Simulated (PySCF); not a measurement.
# How long does PBE0 take for C6H11BF2?

C6H11BF2 (SMILES FC(F)C1BCCCC1) has 20 atoms, and is taken here as neutral and with spin multiplicity 1. An NMR calculation at the PBE0/pcSseg-1 level (208 basis functions) finished in 32 s in PySCF, on 1 thread of an Intel Xeon 6975P-C (Granite Rapids). Every run below took under a minute.

Neighbour distances include: C–F 1.35 to 1.36 Å, C–C 1.51 to 1.53 Å, B–C 1.56 to 1.57 Å, C–H 1.10 to 1.12 Å. NMR calculations, computed with PySCF 2.14.0 (with in-house routines). Settings: pcSseg-1 (208 functions); density fitting. Each one ran with 1 thread of an Intel Xeon 6975P-C (Granite Rapids).

| Method | Mean C shielding (ppm) | Mean H shielding (ppm) | HOMO–LUMO gap (eV) | Wall time | Notes |
| --- | --- | --- | --- | --- | --- |
| B97-2 | 138.0 | 28.97 | 6.98 | 25 s |  |
| PBE0 | 138.1 | 28.83 | 7.19 | 32 s | also field gradients and fields on a grid |

No ratio is drawn from the two times, since the runs differ in settings.

Times are wall-clock times, each measured once on a host shared with other jobs, which makes it rough. The results hold for the settings shown, and need not be converged.
